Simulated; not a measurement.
# C5H5BrN2 at 2 levels of theory: results, times and hardware

C5H5BrN2 (SMILES C=Cn1cncc1Br) has 13 atoms, and is taken here as neutral and with spin multiplicity 1. A run at the r²SCAN-D4/def2-SVP level (155 basis functions) needed 6.9 s, on 2 threads of an Intel Xeon at 2.5 GHz (Skylake/Cascade Lake).

Neighbour distances: C–Br 1.87 Å, C–N 1.30 to 1.39 Å, C–C 1.32 to 1.37 Å, C–H 1.07 to 1.08 Å. Single points, computed with an electronic-structure code. Each run used 2 threads of an Intel Xeon at 2.5 GHz (Skylake/Cascade Lake).
- r²SCAN-D4 (def2-SVP, 155 functions; no search from other starts): 6.9 s; energy −2876.44674 hartree, HOMO–LUMO gap 4.26 eV
- HF (STO-3G, 58 functions): 1.4 s; energy −2842.01464 hartree

No ratio is drawn from the two times, since the runs differ in settings.

The r²SCAN-D4/def2-SVP run was launched with `dft run input.yaml --threads 2 --pin off --max-ram 5220MiB --events-out events.jsonl --progress --plain --runs-dir runs`.

Times are wall-clock times, each measured once on a host shared with other jobs, which makes it rough. The program was a development build of December 2026, and later builds may differ in speed. Unless noted, its times include a search for a lower state from other starts. Results belong to these settings; their convergence is not shown here.
